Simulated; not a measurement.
# What r²SCAN and MP2 cost for BSiHOF

BSiHOF (SMILES O=B[SiH]F) has 5 atoms, and is taken here as neutral and with spin multiplicity 2. A run at the MP2/def2-TZVPP level (149 basis functions) took 3.9 s, on 1 thread of an Intel Xeon Platinum 8375C (Ice Lake). Every run below took under ten seconds.

Neighbour distances: Si–F 1.63 Å, B–Si 1.99 Å, B–O 1.21 Å, Si–H 1.49 Å. Single points, computed with an electronic-structure code. Settings: unrestricted. Each one ran with 1 thread of an Intel Xeon Platinum 8375C (Ice Lake).
- PBE0 (def2-TZVPD, 169 functions; also forces): 7.8 s; energy −489.82396 hartree, dipole 2.97 D
- MP2 (def2-TZVPP, 149 functions; 8 frozen orbitals): 3.9 s; energy −489.32818 hartree, correlation energy −0.66402 hartree
- CCSD(T) (def2-SVP, 65 functions; 8 frozen orbitals): 5.4 s; energy −488.86168 hartree, correlation energy −0.55394 hartree

No ratio to PBE0/def2-TZVPD is drawn for MP2/def2-TZVPP or CCSD(T)/def2-SVP, since the runs differ in settings.

Another geometry was used too. Neighbour distances: Si–F 1.63 Å, B–Si 1.88 Å, B–O 1.20 Å, Si–H 1.45 Å. Single point, computed with an electronic-structure code. Settings: def2-SVP (65 functions); unrestricted; no search from other starts. r²SCAN-D4 took 2.8 s on 1 thread of an Intel Xeon Platinum 8375C (Ice Lake). Result: energy −489.67812 hartree.

The MP2/def2-TZVPP run was launched with `dft run input.yaml --threads 1 --pin off --max-ram 2610MiB --events-out events.jsonl --progress --plain --runs-dir runs`.

Each time is the wall time of a single run on a host shared with other jobs, which makes it rough. The program was a development build of December 2026, and later builds may differ in speed. Unless noted, its times include a search for a lower state from other starts. Results belong to these settings; their convergence is not shown here.
